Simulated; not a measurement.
# C5H11O at 7 levels of theory: results, times and hardware

C5H11O has 17 atoms, and is taken here with a charge of −1 and with spin multiplicity 1. A run at the B2PLYP/def2-TZVPPD level took 16 s, on 8 threads of an Intel Xeon at 2.7 GHz. Every run below took under a minute.

Neighbour distances: C–O 1.32 Å, C–C 1.52 to 1.55 Å, C–H 1.09 to 1.14 Å. Single points, computed with an electronic-structure code. Settings: def2-TZVPPD. Hardware for each run: 8 threads of an Intel Xeon at 2.7 GHz.

| Method | Energy (hartree) | Wall time | Notes |
| --- | --- | --- | --- |
| LDA | −270.06635 | 4.8 s |  |
| PBE-D4 | −272.12892 | 7.3 s |  |
| r²SCAN-D4 | −272.31342 | 7.2 s |  |
| B3LYP-D4 | −272.50770 | 6.2 s |  |
| PBE0-D4 | −272.15657 | 5.4 s |  |
| ωB97M-V | −272.33284 | 14 s |  |
| B2PLYP | −272.23297 | 16 s | 6 frozen orbitals |

At the same numerical settings on the same kind of machine, r²SCAN-D4 took about as long as PBE-D4, ωB97M-V about 1.9 times as long and B2PLYP about 2.1 times as long.

The B2PLYP run was launched with `dft run input.yaml --threads 8 --pin off --max-ram 22528MiB --backend cpu --events-out ev --progress --plain --runs-dir out`.

Each time is the wall time of a single run on a shared host, where other jobs can slow it. The times of the program are those of a development build of December 2026. Unless noted, its times include a search for a lower state from other starts. The results hold for the settings shown, and need not be converged.
